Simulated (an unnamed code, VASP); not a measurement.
Timings for K2O: PBE, G₀W₀+BSE@LDA and more

The system is a crystal of composition K2O. A run at the G₀W₀+BSE@LDA level (3 atoms, 4×4×4 k mesh) needed 12 min in VASP, with 1 MPI rank on an AMD EPYC 9R45 (Zen 5).

Cell: 3 atoms, space group Fm-3m, edges of 4.551 Å, angles of 60°, 22.22 Å³ per atom. Single points, run with VASP 6.6.1. Settings: a 4×4×4 k mesh; no spin polarisation.

Method        Basis                        Gap (eV)  Lowest direct exciton (eV)  Wall time  Hardware                                                 Notes
PBE           PAW (K_sv_GW, O_GW), 450 eV  1.79      –                           8.2 s      1 MPI rank, AMD EPYC 9R45 (Zen 5)
G₀W₀@PBE      PAW (K_sv_GW, O_GW), 500 eV  3.07      –                           2.0 min    4 MPI ranks, Intel Xeon Platinum 8559C (Emerald Rapids)  290 bands; screening to 150 eV; PRECFOCK = Fast
evGW₀@PBE     PAW (K_sv_GW, O_GW), 500 eV  3.49      –                           11 min     4 MPI ranks, Intel Xeon Platinum 8259CL (Cascade Lake)   290 bands; screening to 150 eV; 4 iterations; PRECFOCK = Fast
G₀W₀+BSE@LDA  PAW (K_sv_GW, O_GW), 450 eV  3.15      2.73                        12 min     1 MPI rank, AMD EPYC 9R45 (Zen 5)                        424 bands; screening to 150 eV; BSE over 3 filled and 4 empty bands; PRECFOCK = Fast in GW

No ratio to PBE is drawn for G₀W₀@PBE, evGW₀@PBE or G₀W₀+BSE@LDA, since the runs differ in hardware or settings. The 3.07 eV of G₀W₀@PBE is a quasiparticle gap; its starting point has 1.79 eV. The exciton of G₀W₀+BSE@LDA is to be compared with that run's direct quasiparticle gap of 3.60 eV. Of the 12 min for G₀W₀+BSE@LDA, the GW step itself took 11 min and the BSE step took 14 s.

The starting cell is the same as above. Relaxations of cell and atoms, run with the unnamed code. Settings: plane waves to 420 eV with PAW; no spin polarisation.

Method  k mesh  Relaxed volume (Å³/atom)  Gap (eV)
PBE     8×8×8   22.62                     1.73
PBE0    4×4×4   21.78                     3.82

Each step of the G₀W₀+BSE@LDA run was launched with:
    mpirun -np 1 vasp_std > vasp.out

Times are wall-clock times, each measured once on a shared host, where other jobs can slow it. Gaps are read on the k mesh, which can miss the band edges. The results hold for the settings shown, and need not be converged.
